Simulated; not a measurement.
# Se2: results and run times by method

Se2 has 2 atoms, and is taken here as neutral and with spin multiplicity 1. A run at the CCSDT(Q)/aug-cc-pVDZ level (72 basis functions) needed 13 s, on 1 thread of an Intel Xeon Platinum 8581C (Emerald Rapids). Every run below took under a minute.

Neighbour distances: Se–Se 2.27 Å. Single points, computed with an electronic-structure code. Each run used 1 thread of an Intel Xeon Platinum 8581C (Emerald Rapids).

| Method | Basis | Energy (hartree) | Correlation energy (hartree) | Wall time | Notes |
| --- | --- | --- | --- | --- | --- |
| PBE | aug-cc-pVDZ (72 functions) | −4802.33845 | – | 5.5 s | unrestricted |
| revPBE | aug-cc-pVDZ (72 functions) | −4802.66213 | – | 5.5 s | unrestricted |
| r²SCAN | aug-cc-pVDZ (72 functions) | −4803.02652 | – | 17 s | unrestricted; also forces |
| HF | aug-cc-pVDZ (72 functions) | −4799.63551 | – | 9.0 s | unrestricted |
| B3LYP | aug-cc-pVDZ (72 functions) | −4803.12254 | – | 9.0 s | unrestricted |
| PBE0 | aug-cc-pVDZ (72 functions) | −4802.48068 | – | 11 s | unrestricted; also forces |
| ωB97M-V | aug-cc-pVDZ (72 functions) | −4802.77566 | – | 23 s | unrestricted; also forces |
| B2PLYP | aug-cc-pVDZ (72 functions) | −4802.20501 | – | 11 s | 28 frozen orbitals; unrestricted |
| MP2 | STO-3G (36 functions) | −4747.13190 | −0.07551 | 0.63 s | 28 frozen orbitals |
| RPA@PBE | aug-cc-pVDZ (72 functions) | −4799.98011 | −0.38256 | 9.5 s | 28 frozen orbitals; unrestricted |
| CCSD(T) | aug-cc-pVDZ (72 functions) | −4799.87072 | −0.27954 | 5.5 s | 28 frozen orbitals; also forces |
| CCSDT(Q) | aug-cc-pVDZ (72 functions) | −4799.87709 | −0.28591 | 13 s | 28 frozen orbitals |

No ratio to PBE/aug-cc-pVDZ is drawn for the higher levels, because of different settings or searches for a lower state. ⟨S²⟩ of the unrestricted determinant reaches 1.03, against 0.00 for a pure spin state. CCSDT(Q)/aug-cc-pVDZ lies 6.37 millihartree below CCSD(T)/aug-cc-pVDZ.

Another geometry was used too. Neighbour distances: Se–Se 2.17 Å. Single points, computed with an electronic-structure code.

| Method | Basis | Energy (hartree) | Correlation energy (hartree) | Wall time | Hardware | Notes |
| --- | --- | --- | --- | --- | --- | --- |
| BLYP-D4 | def2-TZVPP (96 functions) | −4803.17250 | – | 1.7 s | 2 threads, AMD EPYC 7R13 (Zen 3) |  |
| CCSD(T) | def2-QZVPP (178 functions) | −4800.87890 | −1.12667 | 4.3 s | 1 × NVIDIA H100 + 2 threads, AMD EPYC 7R13 (Zen 3) | 18 frozen orbitals |

No cost ratio is given, since the runs differ in hardware and settings.

The CCSDT(Q)/aug-cc-pVDZ run was launched with `dft run in.yaml --threads 1 --pin off --events-out ev --progress --plain --max-ram 2393MiB`.

Times are wall-clock times, each measured once on a shared host, where other jobs can slow it. Other jobs may have used the GPU too. The times of the program are those of a development build of December 2026. Unless noted, its times include a search for a lower state from other starts. The results hold for the settings shown, and need not be converged.
